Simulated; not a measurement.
# AsS2: results and run times by method

AsS2 has 3 atoms, and is taken here with a charge of +1 and with spin multiplicity 1. A run at the CCSD(T)/def2-TZVPP level (132 basis functions) needed 3.5 s, on 4 threads of an Arm Neoverse V1, building on an earlier run. Every run below took under ten seconds.

Neighbour distances: As–S 2.12 Å, S–S 2.19 Å. Single points, run with an electronic-structure code. Settings: no search from other starts; started from an earlier run. Each run used 4 threads of an Arm Neoverse V1.

| Method | Basis | Energy (hartree) | Correlation energy (hartree) | HOMO–LUMO gap (eV) | Wall time | Notes |
| --- | --- | --- | --- | --- | --- | --- |
| BLYP-D4 | def2-TZVP (122 functions) | −3032.06737 | – | 0.93 | 0.70 s |  |
| PBE-D4 | def2-TZVP (122 functions) | −3031.33708 | – | 0.97 | 0.70 s |  |
| B97M-V | def2-TZVP (122 functions) | −3031.37648 | – | 1.33 | 2.6 s |  |
| r²SCAN-D4 | def2-TZVP (122 functions) | −3031.92970 | – | 1.15 | 1.9 s |  |
| B3LYP-D4 | def2-TZVP (122 functions) | −3032.06868 | – | 2.36 | 1.0 s |  |
| BHLYP-D4 | def2-TZVP (122 functions) | −3031.96787 | – | 4.57 | 1.1 s |  |
| r²SCANh-D4 | def2-TZVP (122 functions) | −3031.91635 | – | 1.84 | 2.0 s |  |
| MP2 | def2-TZVP (122 functions) | −3029.57108 | −0.57249 | – | 0.80 s | 19 frozen orbitals |
| RPA@PBE | def2-TZVP (122 functions) | −3029.85422 | −0.91005 | – | 1.3 s | 19 frozen orbitals |
| CCSD(T) | def2-TZVPP (132 functions) | −3029.63138 | −0.63268 | – | 3.5 s | 19 frozen orbitals |

No ratio to PBE-D4/def2-TZVP is drawn for the higher levels, because of different settings or a start from an earlier run.

The CCSD(T)/def2-TZVPP run was launched with `dft run in.yaml --threads 4 --pin off --events-out ev --progress --plain --max-ram 3916MiB`.

Each time is the wall time of a single run on a shared host, where other jobs can slow it. The program was a development build of December 2026, and later builds may differ in speed. Results belong to these settings; their convergence is not shown here.
